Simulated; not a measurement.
# The cost of calculations on Ca8Ti8CuO24

The system is a supercell of composition Ca8Ti8CuO24. A run at the r²SCAN level (41 atoms, 1×1×1 shifted k mesh) took 46 s, on 7 threads of an Arm Neoverse V2. Every run below took under five minutes.

Starting cell: 41 atoms, edges of 7.683 Å, angles of 90°, 11.06 Å³ per atom. Relaxation of the atoms, computed with an electronic-structure code. Further output: populations. Settings: plane waves to 420 eV with PAW; a 1×1×1 shifted k mesh; spin-polarised; symmetry off. PBEsol took 2.7 min on 7 threads of an Arm Neoverse V2. Result: gap 0.09 eV, net moment 1.00 μB.

Cell: 41 atoms, edges of 7.683 Å, angles of 90°, 11.06 Å³ per atom. Its atoms' positions may differ from those above. Single point with forces, populations and analysis of states, computed with an electronic-structure code. Settings: plane waves to 500 eV with PAW; a 1×1×1 shifted k mesh; spin-polarised; symmetry off. r²SCAN took 46 s on 7 threads of an Arm Neoverse V2. Result: gap 0.20 eV, largest force 0.103 eV/Å, net moment 1.00 μB.

The r²SCAN run was launched with `dft run in.yaml --threads 7 --pin off --max-ram 13300MiB --runs-dir r --events-out ev --progress --plain`.

Times are wall-clock times, each measured once on a shared host, where other jobs can slow it. The program was a development build of December 2026, and later builds may differ in speed. With spin, its times can include a search for a lower state. Gaps lie between the cell's highest filled and lowest empty level on the k mesh. The 1×1×1 mesh is coarse, and a denser one would cost more. The results hold for the settings shown, and need not be converged.
